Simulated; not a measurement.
# The cost of calculations on Si48NO96

The system is a supercell of composition Si48NO96 with a charge of +1 per cell. A run at the HSE06 level (145 atoms, 1×1×1 k mesh) took 77 s, on one NVIDIA H100 GPU and 4 threads of an AMD EPYC 7R13 (Zen 3), building on an earlier run. Every run below took under five minutes.

Cell: 145 atoms, edges of 11.362, 14.372 and 14.189 Å, angles of 90°, 90° and 108.4°, 15.16 Å³ per atom. Single points with forces, computed with an electronic-structure code. Settings: a 1×1×1 k mesh; spin-polarised; total moment held. Each one ran with one NVIDIA H100 GPU and 4 threads of an AMD EPYC 7R13 (Zen 3).

| Method | Basis | Gap (eV) | Largest force (eV/Å) | Net moment (μB) | Wall time | Notes |
| --- | --- | --- | --- | --- | --- | --- |
| PBE | PAW (an earlier set), 420 eV | 2.00 | 0.016 | 2.00 | 3.3 s | started from an earlier run |
| r²SCAN | PAW (an earlier set), 500 eV | 2.95 | 0.375 | 2.00 | 5.8 s |  |
| HSE06 | PAW (an earlier set), 420 eV | 4.32 | 0.712 | 2.00 | 77 s | started from an earlier run; also populations, field gradients and analysis of states |

No ratio to PBE is drawn for r²SCAN or HSE06, since the runs differ in settings. From PBE to HSE06 the gap goes from 2.00 to 4.32 eV.

Each time is the wall time of a single run on a host shared with other jobs, which makes it rough. Other jobs may have used the GPU too. The program was a development build of December 2026, and later builds may differ in speed. With spin, its times can include a search for a lower state. Gaps lie between the cell's highest filled and lowest empty level on the k mesh. Results belong to these settings; their convergence is not shown here.
